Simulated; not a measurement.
# What PBE0 and CCSD(T) cost for C2H2LiP

C2H2LiP has 6 atoms, and is taken here with a charge of +1 and with spin multiplicity 2. A run at the CCSD(T)/def2-SVP level (65 basis functions) finished in 2.3 s, on 2 threads of an Arm Neoverse V2. Every run below took under ten seconds.

Neighbour distances include: C–P 1.75 Å, Li–P 2.91 Å, C–C 1.22 Å, Li–C 2.20 to 2.33 Å. Single points, run with an electronic-structure code. Settings: unrestricted. Each one ran with 2 threads of an Arm Neoverse V2.
- PBE0 (def2-TZVPD, 152 functions; also forces): 4.2 s; energy −425.77162 hartree
- MP2 (def2-TZVPP, 151 functions; 7 frozen orbitals): 2.5 s; energy −425.30817 hartree, correlation energy −0.44473 hartree
- CCSD(T) (def2-SVP, 65 functions; 7 frozen orbitals): 2.3 s; energy −425.04263 hartree, correlation energy −0.39258 hartree

No ratio to PBE0/def2-TZVPD is drawn for MP2/def2-TZVPP or CCSD(T)/def2-SVP, since the runs differ in settings. ⟨S²⟩ of the unrestricted determinant reaches 0.90, against 0.75 for a pure spin state.

The CCSD(T)/def2-SVP run was launched with `dft run input.yaml --threads 2 --pin off --max-ram 4350MiB --events-out events.jsonl --progress --plain --runs-dir runs`.

Each time is the wall time of a single run on a host shared with other jobs, which makes it rough. The program was a development build of December 2026, and later builds may differ in speed. Unless noted, its times include a search for a lower state from other starts. Results belong to these settings; their convergence is not shown here.
